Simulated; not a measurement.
# C2H6B at 12 levels of theory: results, times and hardware

C2H6B has 9 atoms, and is taken here as neutral and with spin multiplicity 2. A run at the CCSD(T)/def2-TZVPP level (177 basis functions) needed 4.4 min, on 2 threads of an Intel Xeon Platinum 8175M (Skylake).

Neighbour distances: C–C 1.47 Å, B–C 1.55 Å, C–H 1.08 to 1.13 Å, B–H 1.20 Å. Single points, computed with an electronic-structure code. Settings: unrestricted. Each one ran with 2 threads of an Intel Xeon Platinum 8175M (Skylake).

| Method | Basis | Energy (hartree) | Correlation energy (hartree) | Wall time | Notes |
| --- | --- | --- | --- | --- | --- |
| LDA | def2-TZVPP (177 functions) | −103.54142 | – | 2.0 s |  |
| PBE-D4 | def2-TZVPP (177 functions) | −104.45499 | – | 3.2 s |  |
| B97M-V | def2-TZVPP (177 functions) | −104.62889 | – | 10 s |  |
| r²SCAN-D4 | def2-TZVPP (177 functions) | −104.54940 | – | 4.9 s |  |
| HF | STO-3G (21 functions) | −102.59501 | – | 0.15 s |  |
| B3LYP-D4 | def2-TZVPP (177 functions) | −104.63856 | – | 3.6 s |  |
| PBE0-D4 | def2-TZVPP (177 functions) | −104.48094 | – | 3.6 s |  |
| ωB97M-V | def2-TZVPP (177 functions) | −104.54588 | – | 9.5 s |  |
| PBE-QIDH | def2-TZVPP (177 functions) | −104.46047 | – | 6.0 s | 3 frozen orbitals |
| MP2 | def2-QZVPP (351 functions) | −104.33675 | −0.44988 | 18 s | 3 frozen orbitals |
| RPA@PBE | def2-TZVPP (177 functions) | −104.62306 | −0.77017 | 6.0 s | 3 frozen orbitals |
| CCSD(T) | def2-TZVPP (177 functions) | −104.36385 | −0.48210 | 4.4 min | 3 frozen orbitals |

No ratio to PBE-D4/def2-TZVPP is drawn for the higher levels, because of different settings or searches for a lower state.

The CCSD(T)/def2-TZVPP run was launched with `dft run in.yaml --threads 2 --pin off --events-out ev --progress --plain --max-ram 4352MiB`.

Times are wall-clock times, each measured once on a shared host, where other jobs can slow it. The times of the program are those of a development build of December 2026. Unless noted, its times include a search for a lower state from other starts. The results hold for the settings shown, and need not be converged.
